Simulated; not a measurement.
# What PBE and CCSD(T) cost for CH4AgS

CH4AgS has 7 atoms, and is taken here with a charge of +1 and with spin multiplicity 1. A run at the CCSD(T)/def2-TZVPPD level (212 basis functions) needed 2.1 min, on 4 threads of an Arm Neoverse V1. Every run below took under five minutes.

Neighbour distances: Ag–S 2.42 Å, C–S 1.81 Å, S–H 1.35 Å, C–H 1.09 Å. Single points, computed with an electronic-structure code. Settings: core potential. Hardware for each run: 4 threads of an Arm Neoverse V1.

| Method | Basis | Energy (hartree) | Correlation energy (hartree) | Wall time | Notes |
| --- | --- | --- | --- | --- | --- |
| PBE-D4 | def2-TZVPPD (212 functions) | −585.27246 | – | 3.0 s |  |
| revPBE-D4 | def2-TZVPPD (212 functions) | −585.47768 | – | 2.3 s |  |
| B97M-V | def2-TZVPPD (212 functions) | −585.37562 | – | 9.5 s |  |
| r²SCAN-D4 | def2-TZVPPD (212 functions) | −585.48231 | – | 5.5 s |  |
| B3LYP-D4 | def2-TZVPPD (212 functions) | −585.56983 | – | 4.8 s |  |
| HSE06-D4 | def2-TZVPPD (212 functions) | −585.28772 | – | 3.2 s |  |
| ωB97M-V | def2-TZVPPD (212 functions) | −585.37241 | – | 13 s |  |
| B2PLYP | def2-TZVPPD (212 functions) | −585.23637 | – | 8.0 s | 6 frozen orbitals |
| MP2 | def2-QZVPPD (362 functions) | −584.80444 | −1.11357 | 20 s | 6 frozen orbitals |
| CCSD(T) | def2-TZVPPD (212 functions) | −584.72051 | −1.04408 | 2.1 min | 6 frozen orbitals |

On like hardware and at like settings, CCSD(T)/def2-TZVPPD took about 13 times as long as B97M-V/def2-TZVPPD. No ratio to B97M-V/def2-TZVPPD is drawn for the other higher levels, because of different settings or possibly different loads on the hosts.

The CCSD(T)/def2-TZVPPD run was launched with `dft run in.yaml --threads 4 --pin off --events-out ev --progress --plain --max-ram 9574MiB`.

Each time is the wall time of a single run on a shared host, where other jobs can slow it. The program was a development build of December 2026, and later builds may differ in speed. Unless noted, its times include a search for a lower state from other starts. Results belong to these settings; their convergence is not shown here.
